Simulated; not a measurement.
The cost of calculations on C3H7ClO

C3H7ClO (SMILES CCC(O)Cl) has 12 atoms, and is taken here as neutral and with spin multiplicity 1. A run at the CCSD(T)/def2-TZVPP level (264 basis functions) finished in 3.9 min, on 4 threads of an Arm Neoverse V1. Every run below took under five minutes.

Neighbour distances include: C–Cl 1.83 Å, C–O 1.38 Å, C–C 1.51 to 1.52 Å, O–H 0.96 Å. Single points, computed with an electronic-structure code. Each one ran with 4 threads of an Arm Neoverse V1.

Method      Basis                       Energy (hartree)  Correlation energy (hartree)  HOMO–LUMO gap (eV)  Dipole (D)  Wall time  Notes
BLYP-D4     def2-TZVPP (264 functions)  −653.98763        –                             6.41                –           2.2 s
revPBE-D4   def2-TZVPP (264 functions)  −653.93759        –                             6.50                –           2.2 s
B97M-V      def2-TZVPP (264 functions)  −653.91575        –                             7.25                –           11 s
r²SCAN-D4   def2-TZVPP (264 functions)  −653.91657        –                             7.15                1.74        5.5 s      also forces
HSE06-D4    def2-TZVPP (264 functions)  −653.66763        –                             8.20                –           3.6 s
PBE0-D4     def2-TZVPP (264 functions)  −653.68663        –                             8.99                –           3.3 s
r²SCANh-D4  def2-TZVPP (264 functions)  −653.90652        –                             8.09                –           6.0 s
PBE-QIDH    def2-TZVPP (264 functions)  −653.57092        –                             –                   –           6.5 s      9 frozen orbitals
MP2         def2-QZVPP (508 functions)  −653.18563        −1.02817                      –                   –           32 s       9 frozen orbitals
RPA@PBE     def2-TZVPP (264 functions)  −653.63746        −1.55562                      –                   –           6.5 s      9 frozen orbitals
CCSD(T)     def2-TZVPP (264 functions)  −653.17869        −1.04304                      –                   –           3.9 min    9 frozen orbitals

On like hardware and at like settings, PBE-QIDH/def2-TZVPP took about 3.0 times as long as BLYP-D4/def2-TZVPP, RPA@PBE/def2-TZVPP about 3.0 times and CCSD(T)/def2-TZVPP about 110 times. No ratio to BLYP-D4/def2-TZVPP is drawn for r²SCAN-D4/def2-TZVPP or MP2/def2-QZVPP, since the runs differ in settings.

The CCSD(T)/def2-TZVPP run was launched with:
    dft run in.yaml --threads 4 --pin off --events-out ev --progress --plain --max-ram 10444MiB

Each time is the wall time of a single run on a host shared with other jobs, which makes it rough. The times of the program are those of a development build of December 2026. Unless noted, its times include a search for a lower state from other starts. The results hold for the settings shown, and need not be converged.
